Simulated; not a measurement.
# C4H13BO at 3 levels of theory: results, times and hardware

C4H13BO (SMILES [BH3-][OH+]C(C)(C)C) has 19 atoms, and is taken here as neutral and with spin multiplicity 1. A run at the CCSD(T)/def2-SVP level (149 basis functions) finished in 64 s, on 2 threads of an Arm Neoverse V1. Every run below took under five minutes.

Neighbour distances include: C–O 1.47 Å, B–O 1.64 Å, C–C 1.52 Å, O–H 0.97 Å. Single points, computed with an electronic-structure code. Each one ran with 2 threads of an Arm Neoverse V1.
- MP2 (def2-TZVPP, 368 functions; 6 frozen orbitals): 19 s; energy −259.75241 hartree, correlation energy −1.08792 hartree
- CCSD(T) (def2-SVP, 149 functions; 6 frozen orbitals): 64 s; energy −259.36726 hartree, correlation energy −0.99231 hartree

No cost ratio is given, since the runs differ in settings.

Another geometry was used too. Neighbour distances include: C–O 1.45 Å, B–O 1.67 Å, C–C 1.52 to 1.53 Å, O–H 0.96 Å. Single point, computed with an electronic-structure code. Settings: def2-SVP (149 functions); no search from other starts. r²SCAN-D4 took 3.9 s on 2 threads of an Arm Neoverse V1. Result: energy −259.95184 hartree, HOMO–LUMO gap 6.94 eV.

The CCSD(T)/def2-SVP run was launched with `dft run input.yaml --threads 2 --pin off --max-ram 6090MiB --events-out events.jsonl --progress --plain --runs-dir runs`.

Each time is the wall time of a single run on a host shared with other jobs, which makes it rough. The times of the program are those of a development build of December 2026. Unless noted, its times include a search for a lower state from other starts. Results belong to these settings; their convergence is not shown here.
